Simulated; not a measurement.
How long does r²SCAN take for CH4BGaSi?

CH4BGaSi has 8 atoms, and is taken here as neutral and with spin multiplicity 1. A run at the r²SCAN-D4/def2-SVP level (98 basis functions) finished in 0.56 s, on 2 threads of an AMD EPYC 9R45 (Zen 5).

Neighbour distances include: Ga–C 2.11 Å, Si–C 1.79 Å, B–Si 1.91 Å, Si–H 1.49 Å. Single points, run with an electronic-structure code. Each run used 2 threads of an AMD EPYC 9R45 (Zen 5).

Method     Basis                    Energy (hartree)  Wall time  Notes
r²SCAN-D4  def2-SVP (98 functions)  −2279.14063       0.56 s     no search from other starts
HF         STO-3G (41 functions)    −2250.39863       0.46 s

No cost ratio is given, since the runs differ in settings.

The r²SCAN-D4/def2-SVP run was launched with:
    dft run input.yaml --threads 2 --pin off --max-ram 4350MiB --events-out events.jsonl --progress --plain --runs-dir runs

Times are wall-clock times, each measured once on a shared host, where other jobs can slow it. The program was a development build of December 2026, and later builds may differ in speed. Unless noted, its times include a search for a lower state from other starts. Results belong to these settings; their convergence is not shown here.
